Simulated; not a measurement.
# In3GaN4 at 2 levels of theory: results, times and hardware

The system is a periodic cell of composition In3GaN4. A run at the HSE06 level (64 atoms, 1×1×1 shifted k mesh) took 30 s, on one NVIDIA GB300 GPU and 8 threads of an Arm Neoverse V2. Every run below took under a minute.

Cell: 64 atoms, edges of 9.722 Å, angles of 90°, 14.36 Å³ per atom. Single point with forces, populations and analysis of states, computed with an electronic-structure code. Settings: plane waves to 420 eV with PAW; a 1×1×1 shifted k mesh; no spin polarisation; symmetry off. HSE06 took 30 s on one NVIDIA GB300 GPU and 8 threads of an Arm Neoverse V2. Result: gap 2.46 eV, largest force 0.119 eV/Å.

Starting cell: 64 atoms, space group P1, edges of 9.729 Å, angles of 90°, 14.39 Å³ per atom. Relaxation of the atoms and part of the cell, computed with an electronic-structure code. Further output: populations. Settings: plane waves to 420 eV with PAW; a 1×1×1 shifted k mesh; no spin polarisation; symmetry off. PBEsol took 10 s on one NVIDIA GB300 GPU and 8 threads of an Arm Neoverse V2. Result: relaxed volume 14.36 Å³/atom, gap 1.46 eV.

The HSE06 run was launched with `dft run in.yaml --threads 8 --pin off --max-ram 118750MiB --runs-dir r --events-out ev --progress --plain --backend cuda --devices 0,`.

Times are wall-clock times, each measured once on a host shared with other jobs, which makes it rough. Other jobs may have used the GPU too. The times of the program are those of a development build of December 2026. Gaps are read on the k mesh, which can miss the band edges. The results hold for the settings shown, and need not be converged.
